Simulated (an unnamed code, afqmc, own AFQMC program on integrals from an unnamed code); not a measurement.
# LiPH2 at 15 levels of theory: results, times and hardware

LiPH2 has 4 atoms, and is taken here as neutral and with spin multiplicity 3, which need not be its ground state. A run at the CCSD(T)/def2-QZVPP level (165 basis functions) finished in 9.5 s in the unnamed code, on 4 threads of an Arm Neoverse V1.

Neighbour distances: P–H 1.42 to 1.43 Å. No bond of normal length joins PH2 and Li, which come within 3.07 Å. The geometry need not be a minimum. Single points, run with the unnamed code.

| Method | Basis | Energy (hartree) | Correlation energy (hartree) | Wall time | Hardware | Notes |
| --- | --- | --- | --- | --- | --- | --- |
| PBE | 6-31G (26 functions) | −349.75364 | – | 0.72 s | 1 thread, Intel Xeon at 2.6 GHz | unrestricted |
| r²SCAN | 6-31G (26 functions) | −349.90805 | – | 1.5 s | 1 thread, Intel Xeon at 2.6 GHz | unrestricted |
| HF | 6-31G (26 functions) | −349.24110 | – | 0.30 s | 1 thread, Intel Xeon at 2.6 GHz | unrestricted |
| B3LYP | 6-31G (26 functions) | −349.96947 | – | 1.1 s | 1 thread, Intel Xeon at 2.6 GHz | unrestricted |
| PBE0 | 6-31G (26 functions) | −349.78914 | – | 1.1 s | 1 thread, Intel Xeon at 2.6 GHz | unrestricted |
| ωB97M-V | 6-31G (26 functions) | −349.89189 | – | 4.7 s | 1 thread, Intel Xeon at 2.6 GHz | unrestricted |
| B2PLYP | 6-31G (26 functions) | −349.76188 | – | 0.99 s | 1 thread, Intel Xeon at 2.6 GHz | 6 frozen orbitals; unrestricted |
| MP2 | 6-31G (26 functions) | −349.28981 | −0.05048 | 0.18 s | 1 thread, AMD EPYC 9B45 (Zen 5) | 6 frozen orbitals; restricted open-shell; also forces |
| RPA@PBE | 6-31G (26 functions) | −349.36036 | −0.12855 | 0.81 s | 1 thread, Intel Xeon at 2.6 GHz | 6 frozen orbitals; unrestricted |
| FIC-NEVPT4(SD)(8,5) | STO-3G (16 functions) | −345.40872 | – | 0.48 s | 1 thread, Intel Xeon Platinum 8488C (Sapphire Rapids) | restricted open-shell |
| CCSD(T) | 6-31G (26 functions) | −349.30864 | −0.06754 | 0.66 s | 1 thread, Intel Xeon at 2.6 GHz | 6 frozen orbitals; unrestricted |
| CCSD(T) | def2-QZVPP (165 functions) | −349.50530 | −0.18280 | 9.5 s | 4 threads, Arm Neoverse V1 | 6 frozen orbitals; unrestricted |
| CCSDT(Q) | 6-31G (26 functions) | −349.30891 | −0.06781 | 2.4 s | 1 thread, Intel Xeon at 2.6 GHz | 6 frozen orbitals; unrestricted |
| CCSDTQ | 6-31G (26 functions) | −349.30891 | −0.06958 | 21 s | 1 thread, Intel Xeon Platinum 8488C (Sapphire Rapids) | 6 frozen orbitals; restricted open-shell |
| full CI | 6-31G (26 functions) | −349.30891 | – | 46 s | 1 thread, Intel Xeon at 2.6 GHz | 6 frozen orbitals; restricted open-shell |

No ratio to PBE/6-31G is drawn for the higher levels, because of different hardware or settings or searches for a lower state. CCSDT(Q)/6-31G lies 0.27 millihartree below CCSD(T)/6-31G.

The geometry is the same as above. Single point, computed with afqmc (an in-house AFQMC program). Settings: cc-pVDZ (42 functions); unrestricted; 8 correlated electrons; integrals made beforehand. AFQMC/HF (phaseless, with the HF trial state; statistical error 1.29 millihartree) result: energy −349.44171 hartree.

The CCSD(T)/def2-QZVPP run was launched with `dft run in.yaml --threads 4 --pin off --events-out ev --progress --plain --max-ram 9574MiB`.

Each time is the wall time of a single run on a shared host, where other jobs can slow it. The times of the unnamed code are those of a development build of December 2026. Unless noted, its times include a search for a lower state from other starts. The results hold for the settings shown, and need not be converged.
